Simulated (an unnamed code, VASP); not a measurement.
How long does HSE06 take for Cd5In7Sb7Te5?

The system is an interface cell of composition Cd5In7Sb7Te5. A run at the HSE06 level (24 atoms, 4×3×1 k mesh) finished in 32 s in the unnamed code, on one NVIDIA H100 GPU and 11 threads of an AMD EPYC 7R13 (Zen 3).

Cell: 24 atoms, edges of 4.610, 6.520 and 27.614 Å, angles of 90°. Single point with forces, populations and analysis of states, computed with the unnamed code. Settings: plane waves to 420 eV with PAW; a 4×3×1 k mesh; no spin polarisation. HSE06 took 32 s on one NVIDIA H100 GPU and 11 threads of an AMD EPYC 7R13 (Zen 3). Result: gap 0.58 eV, largest force 0.106 eV/Å.

The cell is the same as above. Single point with forces, stress and fields on a grid, computed with VASP 6.6.1. Settings: plane waves to 400 eV with PAW (Cd, In_d, Sb, Te); a 6×4×1 k mesh; no spin polarisation; PBEsol. Result: gap 0.11 eV, largest force 0.015 eV/Å.

The HSE06 run was launched with:
    dft run in.yaml --threads 11 --pin off --max-ram 161500MiB --runs-dir r --events-out ev --progress --plain --backend cuda --devices 0, --max-vram 75GiB

Times are wall-clock times, each measured once on a shared host, where other jobs can slow it. Other jobs may have used the GPU too. The unnamed code was a development build of December 2026, and later builds may differ in speed. Gaps lie between the cell's highest filled and lowest empty level on the k mesh. The results hold for the settings shown, and need not be converged.
